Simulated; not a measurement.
# What PBE and CCSDT(Q) cost for CORu

CORu has 3 atoms, and is taken here with a charge of +1 and with spin multiplicity 8, which need not be its ground state. A run at the CCSDT(Q)/def2-SVP level (59 basis functions) finished in 61 s, on one NVIDIA H100 GPU and 2 threads of an AMD EPYC 7R13 (Zen 3). Every run below took under five minutes.

Neighbour distances: Ru–C 2.55 Å, C–O 1.11 Å. Single points, computed with an electronic-structure code. Settings: def2-SVP (59 functions); unrestricted; core potential.

| Method | Energy (hartree) | Correlation energy (hartree) | Wall time | Hardware | Notes |
| --- | --- | --- | --- | --- | --- |
| PBE | −207.39745 | – | 17 s | 1 thread, AMD EPYC 7R13 (Zen 3) |  |
| r²SCAN | −207.50071 | – | 28 s | 1 thread, AMD EPYC 7R13 (Zen 3) | also forces |
| HF | −206.33162 | – | 3.6 s | 1 thread, AMD EPYC 7R13 (Zen 3) |  |
| B3LYP | −207.52171 | – | 28 s | 1 thread, AMD EPYC 7R13 (Zen 3) |  |
| PBE0 | −207.36727 | – | 26 s | 1 thread, AMD EPYC 7R13 (Zen 3) | also forces |
| ωB97M-V | −207.37969 | – | 2.0 min | 1 thread, AMD EPYC 7R13 (Zen 3) | also forces |
| PBE-QIDH | −207.14261 | – | 18 s | 1 thread, AMD EPYC 7R13 (Zen 3) | 6 frozen orbitals |
| RPA@PBE | −206.86646 | −0.61636 | 26 s | 1 thread, AMD EPYC 7R13 (Zen 3) | 6 frozen orbitals |
| CCSD(T) | −206.71494 | −0.38332 | 74 s | 1 thread, AMD EPYC 7R13 (Zen 3) | 6 frozen orbitals; also forces |
| CCSDT(Q) | −206.71753 | −0.38591 | 61 s | 1 × NVIDIA H100 + 2 threads, AMD EPYC 7R13 (Zen 3) | 6 frozen orbitals |

No ratio to PBE is drawn for the higher levels, because of different hardware or settings or searches for a lower state. CCSDT(Q) lies 2.59 millihartree below CCSD(T).

The CCSDT(Q) run was launched with `dft run in.yaml --threads 2 --pin off --events-out ev --progress --plain --max-ram 24576MiB --backend cuda --devices 0, --max-vram 18GiB`.

Each time is the wall time of a single run on a shared host, where other jobs can slow it. Other jobs may have used the GPU too. The program was a development build of December 2026, and later builds may differ in speed. Unless noted, its times include a search for a lower state from other starts. Results belong to these settings; their convergence is not shown here.
